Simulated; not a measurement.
# What PBE and CCSD(T) cost for CH9NOSi

CH9NOSi has 13 atoms, and is taken here as neutral and with spin multiplicity 1. A run at the CCSD(T)/def2-TZVPP level (261 basis functions) finished in 2.6 min, on 4 threads of an Arm Neoverse V1. Every run below took under five minutes.

Neighbour distances include: Si–N 1.75 Å, Si–C 1.86 Å, Si–H 1.49 Å, O–H 0.96 to 0.97 Å. No bond of normal length joins CH7NSi and H2O, which come within 1.98 Å. The geometry need not be a minimum. Single points, computed with an electronic-structure code. Hardware for each run: 4 threads of an Arm Neoverse V1.

| Method | Basis | Energy (hartree) | Correlation energy (hartree) | HOMO–LUMO gap (eV) | Wall time | Notes |
| --- | --- | --- | --- | --- | --- | --- |
| BLYP-D4 | def2-TZVPP (261 functions) | −463.06505 | – | – | 1.9 s |  |
| PBE-D4 | def2-TZVPP (261 functions) | −462.75887 | – | – | 1.9 s |  |
| B97M-V | def2-TZVPP (261 functions) | −463.01139 | – | – | 9.0 s |  |
| r²SCAN-D4 | def2-TZVPP (261 functions) | −462.99699 | – | – | 3.5 s |  |
| HF | STO-3G (33 functions) | −455.81720 | – | – | 0.20 s |  |
| B3LYP-D4 | def2-TZVPP (261 functions) | −463.16527 | – | – | 2.4 s |  |
| PBE0-D4 | def2-TZVPP (261 functions) | −462.80326 | – | 8.23 | 2.6 s |  |
| ωB97M-V | def2-TZVPP (261 functions) | −463.01178 | – | – | 8.0 s |  |
| B2PLYP | def2-TZVPP (261 functions) | −462.86250 | – | – | 5.5 s | 8 frozen orbitals |
| MP2 | def2-QZVPP (511 functions) | −462.35254 | −0.85335 | – | 33 s | 8 frozen orbitals |
| RPA@PBE | def2-TZVPP (261 functions) | −462.76100 | −1.32565 | – | 5.5 s | 8 frozen orbitals |
| CCSD(T) | def2-TZVPP (261 functions) | −462.35004 | −0.86883 | – | 2.6 min | 8 frozen orbitals |

With matching settings and hardware, B2PLYP/def2-TZVPP took about 3.0 times as long as PBE-D4/def2-TZVPP, RPA@PBE/def2-TZVPP about 3.0 times and CCSD(T)/def2-TZVPP about 85 times. No ratio to PBE-D4/def2-TZVPP is drawn for MP2/def2-QZVPP, since the runs differ in settings.

The CCSD(T)/def2-TZVPP run was launched with `dft run in.yaml --threads 4 --pin off --events-out ev --progress --plain --max-ram 9574MiB`.

Each time is the wall time of a single run on a host shared with other jobs, which makes it rough. The times of the program are those of a development build of December 2026. Unless noted, its times include a search for a lower state from other starts. The results hold for the settings shown, and need not be converged.
